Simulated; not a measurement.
NaGe: results and run times by method

NaGe has 2 atoms, and is taken here with a charge of +1 and with spin multiplicity 1. A run at the full CI/aug-cc-pVDZ level (63 basis functions) needed 4.7 s, on 1 thread of an Intel Xeon Platinum 8488C (Sapphire Rapids).

Neighbour distances: Na–Ge 2.82 Å. Single points, run with an electronic-structure code.

Method    Basis                       Energy (hartree)  Correlation energy (hartree)  Wall time  Hardware                                               Notes
PBE       aug-cc-pVDZ (63 functions)  −2238.55029       –                             13 s       1 thread, Intel Xeon Platinum 8488C (Sapphire Rapids)  unrestricted
r²SCAN    aug-cc-pVDZ (63 functions)  −2238.93873       –                             29 s       1 thread, Intel Xeon Platinum 8488C (Sapphire Rapids)  unrestricted
HF        aug-cc-pVDZ (63 functions)  −2236.96514       –                             3.7 s      1 thread, Intel Xeon Platinum 8488C (Sapphire Rapids)  unrestricted
B3LYP     aug-cc-pVDZ (63 functions)  −2239.04465       –                             16 s       1 thread, Intel Xeon Platinum 8488C (Sapphire Rapids)  unrestricted
PBE0      aug-cc-pVDZ (63 functions)  −2238.61995       –                             6.5 s      1 thread, Intel Xeon Platinum 8488C (Sapphire Rapids)  unrestricted
ωB97M-V   aug-cc-pVDZ (63 functions)  −2238.86017       –                             23 s       1 thread, Intel Xeon Platinum 8488C (Sapphire Rapids)  unrestricted
PBE-QIDH  aug-cc-pVDZ (63 functions)  −2238.13863       –                             8.5 s      1 thread, Intel Xeon Platinum 8488C (Sapphire Rapids)  19 frozen orbitals; unrestricted
MP2       6-31G* (54 functions)       −2254.33303       −0.03725                      6.5 s      1 thread, Intel Xeon Platinum 8488C (Sapphire Rapids)  19 frozen orbitals; unrestricted; scalar-relativistic
RPA@PBE   aug-cc-pVDZ (63 functions)  −2237.05441       −0.10818                      16 s       1 thread, Intel Xeon Platinum 8488C (Sapphire Rapids)  19 frozen orbitals; unrestricted
CCSD(T)   aug-cc-pVDZ (63 functions)  −2237.01432       −0.07620                      0.93 s     1 thread, Intel Xeon Platinum 8488C (Sapphire Rapids)  19 frozen orbitals; no search from other starts
CCSD(T)   def2-QZVPP (147 functions)  −2237.10695       −0.09151                      19 s       1 thread, Arm Neoverse N1                              19 frozen orbitals
CCSDT(Q)  aug-cc-pVDZ (63 functions)  −2237.01502       −0.07689                      4.5 s      1 thread, Intel Xeon Platinum 8488C (Sapphire Rapids)  19 frozen orbitals
CCSDTQ    6-31G (42 functions)        −2236.66744       −0.04334                      7.5 s      1 thread, Intel Xeon Platinum 8488C (Sapphire Rapids)  19 frozen orbitals; also forces
full CI   aug-cc-pVDZ (63 functions)  −2237.01519       –                             4.7 s      1 thread, Intel Xeon Platinum 8488C (Sapphire Rapids)  19 frozen orbitals

With matching settings and hardware, full CI/aug-cc-pVDZ took about as long as CCSDT(Q)/aug-cc-pVDZ. ⟨S²⟩ of the unrestricted determinant reaches 0.97, against 0.00 for a pure spin state.

Another geometry was used too. Neighbour distances: Na–Ge 3.21 Å. Single points, run with an electronic-structure code. Hardware for each run: 1 thread of an Arm Neoverse V1.

Method         Basis                        Energy (hartree)  Wall time  Notes
PBE            aug-cc-pVTZ (109 functions)  −2238.62851       39 s       unrestricted
MRCISD+Q(4,3)  cc-pVDZ (45 functions)       −2237.01947       1.6 s      frozen core

No ratio is drawn from the two times, since the runs differ in settings. ⟨S²⟩ of the unrestricted determinant reaches 0.85, against 0.00 for a pure spin state.

The full CI/aug-cc-pVDZ run was launched with:
    dft run in.yaml --threads 1 --pin off --events-out ev --progress --plain --max-ram 2393MiB

Times are wall-clock times, each measured once on a shared host, where other jobs can slow it. The times of the program are those of a development build of December 2026. Unless noted, its times include a search for a lower state from other starts. The results hold for the settings shown, and need not be converged.
